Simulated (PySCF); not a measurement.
# Timings for C9H9ClOSi: B97-2 and PBE0

C9H9ClOSi (SMILES Cc1oc2cccc([SiH3])c2c1Cl) has 21 atoms, and is taken here as neutral and with spin multiplicity 1. A run at the PBE0/def2-SVP level (221 basis functions) needed 23 s in PySCF, on 1 thread of an Arm Neoverse V1.

Neighbour distances include: C–Cl 1.71 Å, Si–C 1.89 Å, C–O 1.36 Å, C–C 1.36 to 1.48 Å. NMR calculation with field gradients, run with PySCF 2.14.0 (with in-house routines). Settings: 6-31G* (194 functions); density fitting. B97-2 took 46 s on 1 thread of an Arm Neoverse V1. Result: mean C shielding 84.7 ppm, mean H shielding 27.63 ppm, HOMO–LUMO gap 5.21 eV.

The geometry is the same as above. Single point, computed with PySCF 2.14.0 (with in-house routines). Settings: def2-SVP (221 functions); density fitting. PBE0 took 23 s on 1 thread of an Arm Neoverse V1. Result: energy −1171.98544 hartree, HOMO–LUMO gap 5.41 eV, dipole 1.54 D.

Each time is the wall time of a single run on a host shared with other jobs, which makes it rough. Results belong to these settings; their convergence is not shown here.
